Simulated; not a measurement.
# The cost of calculations on Ta11CN20

The system is a supercell of composition Ta11CN20 with a charge of +1 per cell. A run at the HSE06 level (32 atoms, 1×1×1 shifted k mesh) took 38 s, on 8 threads of an Arm Neoverse V2, building on an earlier run. Every run below took under a minute.

Cell: 32 atoms, edges of 5.462, 10.924 and 10.235 Å, angles of 90°, 90° and 138.4°, 12.67 Å³ per atom. Single points with forces, computed with an electronic-structure code. Settings: a 1×1×1 shifted k mesh; no spin polarisation. Each run used 8 threads of an Arm Neoverse V2.
- PBEsol (plane waves to 550 eV with PAW (an earlier set)): 4.6 s; gap 0.10 eV, largest force 0.020 eV/Å
- r²SCAN (plane waves to 500 eV with PAW (an earlier set)): 5.9 s; gap 0.12 eV, largest force 0.328 eV/Å
- HSE06 (plane waves to 420 eV with PAW (an earlier set); started from an earlier run; also populations and analysis of states): 38 s; gap 0.55 eV, largest force 0.756 eV/Å

No ratio to PBEsol is drawn for r²SCAN or HSE06, since the runs differ in settings. At one k point in this cell, the results of HSE06 may be off.

The HSE06 run was launched with `dft run input.yaml --threads 8 --pin off --max-ram 19783MiB --backend cpu --events-out ev --progress --plain --runs-dir out`.

Times are wall-clock times, each measured once on a host shared with other jobs, which makes it rough. The times of the program are those of a development build of December 2026. Gaps lie between the cell's highest filled and lowest empty level on the k mesh. The 1×1×1 mesh is coarse, and a denser one would cost more. Results belong to these settings; their convergence is not shown here.
